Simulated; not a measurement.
# How long does CCSD(T) take for C4H6BrF3?

C4H6BrF3 (SMILES CC(Br)CC(F)(F)F) has 14 atoms, and is taken here as neutral and with spin multiplicity 1. A run at the CCSD(T)/def2-SVP level (160 basis functions) took 2.5 min, on 2 threads of an Intel Xeon at 2.7 GHz.

Neighbour distances: C–Br 1.99 Å, C–F 1.34 to 1.35 Å, C–C 1.52 to 1.53 Å, C–H 1.10 Å. Single points, run with an electronic-structure code. Hardware for each run: 2 threads of an Intel Xeon at 2.7 GHz.

| Method | Basis | Energy (hartree) | Correlation energy (hartree) | Wall time | Notes |
| --- | --- | --- | --- | --- | --- |
| MP2 | def2-TZVPP (349 functions) | −3027.61026 | −1.69717 | 35 s | 16 frozen orbitals |
| CCSD(T) | def2-SVP (160 functions) | −3026.47178 | −1.41970 | 2.5 min | 16 frozen orbitals |

No cost ratio is given, since the runs differ in settings.

Another geometry was used too. Neighbour distances: C–Br 1.98 Å, C–F 1.33 to 1.34 Å, C–C 1.52 to 1.53 Å, C–H 1.09 Å. Single point, computed with an electronic-structure code. Settings: def2-SVP (160 functions); no search from other starts. r²SCAN-D4 took 4.5 s on 2 threads of an Intel Xeon at 2.7 GHz. Result: energy −3028.86657 hartree, HOMO–LUMO gap 5.93 eV.

The CCSD(T)/def2-SVP run was launched with `dft run input.yaml --threads 2 --pin off --max-ram 5220MiB --events-out events.jsonl --progress --plain --runs-dir runs`.

Each time is the wall time of a single run on a shared host, where other jobs can slow it. The times of the program are those of a development build of December 2026. Unless noted, its times include a search for a lower state from other starts. Results belong to these settings; their convergence is not shown here.
